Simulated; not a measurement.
# The cost of calculations on C2H8OS2Si2

C2H8OS2Si2 (SMILES [SiH3]O[SiH]1SCCS1) has 15 atoms, and is taken here as neutral and with spin multiplicity 3, which need not be its ground state. A run at the PBE0/def2-SVPD level (229 basis functions) finished in 67 s, on 4 threads of an Arm Neoverse V1. Every run below took under five minutes.

Neighbour distances include: Si–S 2.16 Å, C–S 1.85 Å, Si–O 1.65 to 1.67 Å, C–C 1.52 Å. Single point, run with an electronic-structure code. Settings: def2-SVPD (229 functions); unrestricted. PBE0 took 67 s on 4 threads of an Arm Neoverse V1. Result: energy −1530.35577 hartree.

Another geometry was used too. Neighbour distances include: Si–S 2.14 Å, C–S 1.83 Å, Si–O 1.60 to 1.64 Å, C–C 1.51 Å. Single point, run with an electronic-structure code. Settings: def2-SVP (154 functions); unrestricted; no search from other starts. r²SCAN-D4 took 5.4 s on 4 threads of an Arm Neoverse V1. Result: energy −1530.83429 hartree.

The PBE0/def2-SVPD run was launched with `dft run input.yaml --threads 4 --pin off --max-ram 7830MiB --events-out events.jsonl --progress --plain --runs-dir runs`.

Times are wall-clock times, each measured once on a shared host, where other jobs can slow it. The times of the program are those of a development build of December 2026. Unless noted, its times include a search for a lower state from other starts. The results hold for the settings shown, and need not be converged.
